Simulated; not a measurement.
# Timings for CH4MgO: PBE, CCSD(T) and more

CH4MgO has 7 atoms, and is taken here with a charge of −1 and with spin multiplicity 2. A run at the CCSD(T)/def2-TZVPD level (148 basis functions) needed 70 s, on 4 threads of an Arm Neoverse V2, building on an earlier run.

Neighbour distances: Mg–O 1.76 Å, Mg–C 2.07 Å, O–H 0.95 Å, C–H 1.09 Å. Single points, computed with an electronic-structure code. Settings: def2-TZVPD (148 functions); unrestricted. Each one ran with 4 threads of an Arm Neoverse V2.

| Method | Energy (hartree) | Correlation energy (hartree) | Wall time | Notes |
| --- | --- | --- | --- | --- |
| PBE-D4 | −315.63076 | – | 2.0 s | no search from other starts; started from an earlier run |
| r²SCAN-D4 | −315.79885 | – | 4.0 s | no search from other starts; started from an earlier run |
| PBE0-D4 | −315.65123 | – | 4.6 s |  |
| CCSD(T) | −315.40493 | −0.68787 | 70 s | 3 frozen orbitals; no search from other starts; started from an earlier run |

No ratio to PBE-D4 is drawn for r²SCAN-D4, PBE0-D4 or CCSD(T), because of different settings or a start from an earlier run. The highest filled level lies above zero in at least one run, where the extra charge is then held only by the finite basis.

The CCSD(T) run was launched with `dft run in.yaml --threads 4 --pin off --events-out ev --progress --plain --max-ram 3916MiB`.

Each time is the wall time of a single run on a shared host, where other jobs can slow it. The times of the program are those of a development build of December 2026. Unless noted, its times include a search for a lower state from other starts. Results belong to these settings; their convergence is not shown here.
